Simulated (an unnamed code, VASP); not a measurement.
# LiCN3H4 at 2 levels of theory: results, times and hardware

The system is a periodic cell of composition LiCN3H4. A run at the r²SCAN level (36 atoms, 4×6×3 k mesh) needed 15 min in VASP, on one NVIDIA H100 GPU and 4 MPI ranks on an AMD EPYC 7R13 (Zen 3).

Cell: 36 atoms, space group P2_1/c, edges of 7.251, 4.532 and 9.051 Å, angles of 90°, 103.3° and 90°, 8.04 Å³ per atom. Single point with forces, stress and field gradients, run with VASP 6.6.1. Settings: plane waves to 720 eV with PAW (C, H, Li_sv, N); a 4×6×3 k mesh; no spin polarisation. r²SCAN took 15 min on one NVIDIA H100 GPU and 4 MPI ranks on an AMD EPYC 7R13 (Zen 3). Result: gap 4.75 eV, pressure −1.6 GPa, largest force 0.268 eV/Å.

The time of r²SCAN includes a first step with PBE, which took 4.4 min. A busy host probably lengthened the run of r²SCAN.

Starting cell: 36 atoms, space group P2_1/c, edges of 7.251, 4.532 and 9.051 Å, angles of 90°, 103.3° and 90°, 8.04 Å³ per atom. Relaxation of the atoms, computed with the unnamed code. Further output: populations, fields on a grid and field gradients. Settings: plane waves to 420 eV with PAW; a 4×6×3 k mesh; no spin polarisation; PBE. Result: gap 4.35 eV.

Each step of the r²SCAN run was launched with `mpirun -np 4 vasp_std > vasp.out`.

Each time is the wall time of a single run on a host shared with other jobs, which makes it rough. Other jobs may have used the GPU too. Gaps are read on the k mesh, which can miss the band edges. Results belong to these settings; their convergence is not shown here.
